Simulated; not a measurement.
# CH2ClGaSi: results and run times by method

CH2ClGaSi has 6 atoms, and is taken here as neutral and with spin multiplicity 1. A run at the CCSD(T)/def2-TZVP level (165 basis functions) needed 41 s, on 2 threads of an Arm Neoverse V1. Every run below took under a minute.

Neighbour distances include: Ga–Cl 2.69 Å, Ga–Si 2.59 Å, Si–Cl 2.24 Å, Si–C 1.72 Å. Single points, computed with an electronic-structure code. Each run used 2 threads of an Arm Neoverse V1.
- PBE0 (def2-TZVPD, 198 functions; also forces): 7.5 s; energy −2713.31584 hartree, HOMO–LUMO gap 3.66 eV, dipole 2.79 D
- CCSD(T) (def2-TZVP, 165 functions; 20 frozen orbitals): 41 s; energy −2711.46236 hartree, correlation energy −0.72947 hartree

No cost ratio is given, since the runs differ in settings.

The CCSD(T)/def2-TZVP run was launched with `dft run input.yaml --threads 2 --pin off --max-ram 4350MiB --events-out events.jsonl --progress --plain --runs-dir runs`.

Each time is the wall time of a single run on a host shared with other jobs, which makes it rough. The program was a development build of December 2026, and later builds may differ in speed. Unless noted, its times include a search for a lower state from other starts. The results hold for the settings shown, and need not be converged.
